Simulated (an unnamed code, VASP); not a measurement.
# How long does HSE06 take for AlN?

The system is a slab of composition AlN. A run at the HSE06 level (2 atoms, 6×6×1 k mesh) needed 25 s in the unnamed code, on 4 threads of an Arm Neoverse N1.

Cell: 2 atoms, edges of 3.104, 3.104 and 24.600 Å, angles of 90°, 90° and 120°. Single points with forces and stress, run with the unnamed code. Settings: no spin polarisation.

| Method | Basis | k mesh | Gap (eV) | Wall time | Hardware | Notes |
| --- | --- | --- | --- | --- | --- | --- |
| PBE | PAW, 420 eV | 6×6×1 | 2.97 | 1.1 s | 4 threads, Arm Neoverse N1 |  |
| r²SCAN | PAW, 500 eV | 12×12×1 | 3.47 | 4.6 s | 2 threads, AMD EPYC 7R13 (Zen 3) | also bands on a path |
| HSE06 | PAW, 420 eV | 6×6×1 | 4.08 | 25 s | 4 threads, Arm Neoverse N1 | also fields on a grid |
| HSE06 | PAW, 420 eV | 6×6×1 | 4.08 | 16 s | 1 × NVIDIA H100 + 2 threads, AMD EPYC 7R13 (Zen 3) | also bands on a path |

No ratio to PBE is drawn for r²SCAN, HSE06 (CPU) or HSE06 (GPU), since the runs differ in hardware or settings. The gap is 1.11 eV wider with HSE06 (CPU) than with PBE.

The cell is the same as above. Single points with forces and stress, computed with VASP 6.6.1. Settings: no spin polarisation.

| Method | Basis | k mesh | Gap (eV) | Hardware | Notes |
| --- | --- | --- | --- | --- | --- |
| PBE | PAW (Al, N), 520 eV | 6×6×1 | 2.97 | 1 MPI rank, AMD EPYC (Zen 5) |  |
| r²SCAN | PAW (Al, N), 580 eV | 9×9×1 | 3.47 | 1 MPI rank, AMD EPYC (Zen 5) | also fields on a grid |
| HSE06 | PAW (Al, N), 520 eV | 6×6×1 | 4.08 | 1 MPI rank, Intel Xeon |  |

From PBE to HSE06 the gap goes from 2.97 to 4.08 eV.

Another structure of this composition, at the start: 2 atoms, edges of 3.258, 3.258 and 28.000 Å, angles of 90°, 90° and 120°. Relaxations of the atoms and part of the cell, run with the unnamed code. Settings: a 9×9×1 k mesh; no spin polarisation.

| Method | Basis | Gap (eV) | Wall time | Hardware |
| --- | --- | --- | --- | --- |
| PBE | PAW (an earlier set), 420 eV | 2.90 | 28 s | 1 thread, Arm Neoverse V2 |
| r²SCAN | PAW, 500 eV | 3.47 | 17 s | 4 threads, Intel Xeon 6975P-C (Granite Rapids) |

No ratio is drawn from the two times, since the runs differ in hardware and settings.

The HSE06 (unnamed code, CPU) run was launched with `dft run input.yaml --threads 4 --pin off --max-ram 4608MiB --backend cpu --events-out ev --progress --plain --runs-dir out`.

Each time is the wall time of a single run on a shared host, where other jobs can slow it. Other jobs may have used the GPU too. The times of the unnamed code are those of a development build of December 2026. Gaps lie between the cell's highest filled and lowest empty level on the k mesh. The results hold for the settings shown, and need not be converged.
